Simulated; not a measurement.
# What HF and r²SCAN cost for Si4H8F

Si4H8F has 13 atoms, and is taken here with a charge of +1 and with spin multiplicity 1. A run at the r²SCAN-D4/def2-SVP level (126 basis functions) finished in 3.3 s, on 2 threads of an Arm Neoverse V2.

Neighbour distances: Si–Si 2.28 Å, Si–F 1.66 Å, Si–H 1.45 to 1.61 Å. No bond of normal length joins SiH3F, Si2H3 and SiH2, which come within 2.08 Å. Single points, run with an electronic-structure code. Each run used 2 threads of an Arm Neoverse V2.

| Method | Basis | Energy (hartree) | HOMO–LUMO gap (eV) | Wall time | Notes |
| --- | --- | --- | --- | --- | --- |
| r²SCAN-D4 | def2-SVP (126 functions) | −1261.61628 | 1.44 | 3.3 s | no search from other starts |
| HF | STO-3G (49 functions) | −1244.78253 | – | 0.28 s |  |

No ratio is drawn from the two times, since the runs differ in settings.

The r²SCAN-D4/def2-SVP run was launched with `dft run input.yaml --threads 2 --pin off --max-ram 4350MiB --events-out events.jsonl --progress --plain --runs-dir runs`.

Times are wall-clock times, each measured once on a host shared with other jobs, which makes it rough. The times of the program are those of a development build of December 2026. Unless noted, its times include a search for a lower state from other starts. The results hold for the settings shown, and need not be converged.
